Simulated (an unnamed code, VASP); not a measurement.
How long does r²SCAN take for Os12?

The system is an interface cell of composition Os12. A relaxation of the atoms and part of the cell at the r²SCAN+rVV10 level (12 atoms, 24×24×4 k mesh) needed 9.5 min in the unnamed code, on 4 threads of an Intel Xeon Platinum 8488C (Sapphire Rapids).

Starting cell: 12 atoms, edges of 2.729, 2.729 and 25.907 Å, angles of 90°, 90° and 120°. Relaxation of the atoms and part of the cell, run with the unnamed code. Further output: fields on a grid. Settings: plane waves to 500 eV with PAW (an earlier set); a 24×24×4 k mesh; no spin polarisation. r²SCAN+rVV10 took 9.5 min on 4 threads of an Intel Xeon Platinum 8488C (Sapphire Rapids). Result: no gap.

Another structure of this composition: 12 atoms, edges of 2.714, 2.714 and 25.964 Å, angles of 90°, 90° and 120°. Single point with forces, stress and fields on a grid, computed with VASP 6.6.1. Settings: plane waves to 520 eV with PAW (Os); a 21×21×3 k mesh; no spin polarisation; LDA. Result: no gap.

The r²SCAN+rVV10 run was launched with:
    dft run input.yaml --threads 4 --pin off --max-ram 10240MiB --backend cpu --events-out ev --progress --plain --runs-dir out

Each time is the wall time of a single run on a shared host, where other jobs can slow it. The unnamed code was a development build of December 2026, and later builds may differ in speed. The results hold for the settings shown, and need not be converged.
